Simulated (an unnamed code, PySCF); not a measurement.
# C5H13B at 3 levels of theory: results, times and hardware

C5H13B (SMILES BCC(C)CC) has 19 atoms, and is taken here as neutral and with spin multiplicity 1. An NMR calculation at the PBE0/pcSseg-1 level (167 basis functions) finished in PySCF.

Neighbour distances: C–C 1.52 to 1.54 Å, B–C 1.57 Å, C–H 1.09 to 1.10 Å, B–H 1.17 Å. Single points, computed with the unnamed code. Each one ran with 4 threads of an Arm Neoverse V1.
- r²SCAN-D4 (def2-SVP, 149 functions; no search from other starts): 1.9 s; energy −222.87231 hartree
- HF (STO-3G, 43 functions): 0.18 s; energy −218.98222 hartree

No cost ratio is given, since the runs differ in settings.

Another geometry was used too. Neighbour distances: C–C 1.52 to 1.53 Å, B–C 1.57 Å, C–H 1.09 to 1.10 Å, B–H 1.17 Å. NMR calculation with field gradients, run with PySCF 2.14.0 (with in-house routines). Settings: pcSseg-1 (167 functions); density fitting; PBE0. Result: mean C shielding 154.1 ppm, mean H shielding 29.45 ppm, HOMO–LUMO gap 7.26 eV.

The r²SCAN-D4/def2-SVP run was launched with `dft run input.yaml --threads 4 --pin off --max-ram 7830MiB --events-out events.jsonl --progress --plain --runs-dir runs`.

Each time is the wall time of a single run on a host shared with other jobs, which makes it rough. The unnamed code was a development build of December 2026, and later builds may differ in speed. Unless noted, its times include a search for a lower state from other starts. Results belong to these settings; their convergence is not shown here.
